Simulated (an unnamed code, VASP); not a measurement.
# Timings for LaSe2: r²SCAN

The system is a crystal of composition LaSe2. A relaxation of cell and atoms at the r²SCAN+rVV10 level (6 atoms, 4×4×4 k mesh) needed 52 min in VASP, with 1 MPI rank on an Intel Xeon.

Starting cell: 6 atoms, space group I4/mmm, edges of 5.929, 5.354 and 5.356 Å, angles of 90°, 28.33 Å³ per atom. Relaxation of cell and atoms, run with VASP 6.6.1. Settings: plane waves to 550 eV with PAW (La, Se); a 4×4×4 k mesh; no spin polarisation. r²SCAN+rVV10 took 52 min with 1 MPI rank on an Intel Xeon. Result: relaxed volume 29.24 Å³/atom, no gap.

The time of r²SCAN+rVV10 includes a first relaxation with PBE, which took 9.0 min.

Starting cell: 6 atoms, space group Pnnm, edges of 6.149, 6.269 and 4.094 Å, angles of 90°, 26.31 Å³ per atom. Relaxation of cell and atoms, computed with the unnamed code. Settings: plane waves to 420 eV with PAW; a 4×4×6 k mesh; no spin polarisation; PBEsol. Result: relaxed volume 28.33 Å³/atom, no gap.

Each step of the r²SCAN+rVV10 run was launched with `mpirun -np 1 vasp_std > vasp.out`.

Times are wall-clock times, each measured once on a shared host, where other jobs can slow it. Results belong to these settings; their convergence is not shown here.
